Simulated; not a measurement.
# The cost of calculations on C5H9BrSi

C5H9BrSi (SMILES CC1=CC[SiH](Br)C1) has 16 atoms, and is taken here as neutral and with spin multiplicity 1. A run at the CCSD(T)/def2-SVP level (165 basis functions) needed 66 s, on 4 threads of an Arm Neoverse V1.

Neighbour distances include: Si–Br 2.24 Å, Si–C 1.89 Å, C–C 1.35 to 1.51 Å, Si–H 1.49 Å. Single points, run with an electronic-structure code. Each run used 4 threads of an Arm Neoverse V1.

| Method | Basis | Energy (hartree) | Correlation energy (hartree) | Wall time | Notes |
| --- | --- | --- | --- | --- | --- |
| MP2 | def2-TZVPP (371 functions) | −3057.28936 | −1.22620 | 16 s | 19 frozen orbitals |
| CCSD(T) | def2-SVP (165 functions) | −3056.54192 | −1.10914 | 66 s | 19 frozen orbitals |

No ratio is drawn from the two times, since the runs differ in settings.

Another geometry was used too. Neighbour distances include: Si–Br 2.23 Å, Si–C 1.90 Å, C–C 1.33 to 1.51 Å, Si–H 1.46 Å. Single point, computed with an electronic-structure code. Settings: def2-SVP (165 functions); no search from other starts. r²SCAN-D4 took 2.8 s on 4 threads of an Arm Neoverse V1. Result: energy −3058.94802 hartree.

The CCSD(T)/def2-SVP run was launched with `dft run input.yaml --threads 4 --pin off --max-ram 7830MiB --events-out events.jsonl --progress --plain --runs-dir runs`.

Times are wall-clock times, each measured once on a shared host, where other jobs can slow it. The times of the program are those of a development build of December 2026. Unless noted, its times include a search for a lower state from other starts. Results belong to these settings; their convergence is not shown here.
